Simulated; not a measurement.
# The cost of calculations on GaSi2H7O

GaSi2H7O (SMILES [SiH3][SiH]=[O+][GaH3-]) has 11 atoms, and is taken here as neutral and with spin multiplicity 1. A run at the r²SCAN-D4/def2-SVP level (117 basis functions) finished in 1.2 s, on 2 threads of an Intel Xeon 6975P-C (Granite Rapids). Every run below took under ten seconds.

Neighbour distances include: Ga–O 2.01 Å, Si–Si 2.32 Å, Si–O 1.53 Å, Ga–H 1.55 to 1.56 Å. Single points, run with an electronic-structure code. Hardware for each run: 2 threads of an Intel Xeon 6975P-C (Granite Rapids).
- r²SCAN-D4 (def2-SVP, 117 functions; no search from other starts): 1.2 s; energy −2582.64851 hartree, HOMO–LUMO gap 1.84 eV
- HF (STO-3G, 48 functions): 0.18 s; energy −2549.96809 hartree

No cost ratio is given, since the runs differ in settings.

The r²SCAN-D4/def2-SVP run was launched with `dft run input.yaml --threads 2 --pin off --max-ram 4350MiB --events-out events.jsonl --progress --plain --runs-dir runs`.

Each time is the wall time of a single run on a shared host, where other jobs can slow it. The program was a development build of December 2026, and later builds may differ in speed. Unless noted, its times include a search for a lower state from other starts. Results belong to these settings; their convergence is not shown here.
